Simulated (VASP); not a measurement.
Timings for MgW4O12: PBE and r²SCAN

The system is a crystal of composition MgW4O12. A run at the r²SCAN level (17 atoms, 6×6×5 k mesh) took 8.4 min in VASP, with 4 MPI ranks on an Intel Xeon Platinum 8375C (Ice Lake).

Cell: 17 atoms, space group P-4, edges of 5.374, 5.374 and 7.837 Å, angles of 90°, 13.32 Å³ per atom. Single points with forces, stress and field gradients, computed with VASP 6.6.1. Settings: a 6×6×5 k mesh; no spin polarisation.

Method  Basis                      Gap (eV)  Pressure (GPa)  Largest force (eV/Å)  Wall time  Hardware
PBE     PAW (Mg, O, W_sv), 520 eV  none      −7.5            1.762                 11 min     1 MPI rank, Intel Xeon
r²SCAN  PAW (Mg, O, W_sv), 580 eV  none      −12.7           1.648                 8.4 min    4 MPI ranks, Intel Xeon Platinum 8375C (Ice Lake)

No cost ratio is given, since the runs differ in hardware and settings. The forces show that the atoms are well away from equilibrium. The time of r²SCAN includes a first step with PBE, which took 2.7 min.

Each step of the r²SCAN run was launched with:
    mpirun -np 4 vasp_std > vasp.out

Each time is the wall time of a single run on a host shared with other jobs, which makes it rough. The results hold for the settings shown, and need not be converged.
